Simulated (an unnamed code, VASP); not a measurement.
# How long does r²SCAN take for OsSb2?

The system is a crystal of composition OsSb2. A relaxation of cell and atoms at the r²SCAN+rVV10 level (6 atoms, 6×6×6 k mesh) finished in 2.6 h in VASP, with 1 MPI rank on an AMD EPYC (Zen 5).

Starting cell: 6 atoms, space group Fddd, edges of 6.896, 5.980 and 5.059 Å, angles of 76.8°, 57.6° and 45.6°, 20.33 Å³ per atom. Relaxation of cell and atoms, computed with VASP 6.6.1. Settings: plane waves to 660 eV with PAW (Os, Sb); a 6×6×6 k mesh; no spin polarisation. r²SCAN+rVV10 took 2.6 h with 1 MPI rank on an AMD EPYC (Zen 5). Result: relaxed volume 20.61 Å³/atom, no gap.

The time of r²SCAN+rVV10 includes a first relaxation with PBE, which took 18 min.

Starting cell: 6 atoms, space group Fddd, edges of 6.908, 5.800 and 5.392 Å, angles of 76.1°, 54.6° and 49.3°, 21.68 Å³ per atom. Relaxation of cell and atoms, computed with the unnamed code. Settings: plane waves to 420 eV with PAW; a 6×6×6 k mesh; no spin polarisation; PBEsol. Result: relaxed volume 20.33 Å³/atom, no gap.

Each step of the r²SCAN+rVV10 run was launched with `mpirun -np 1 vasp_std > vasp.out`.

Each time is the wall time of a single run on a host shared with other jobs, which makes it rough. Results belong to these settings; their convergence is not shown here.
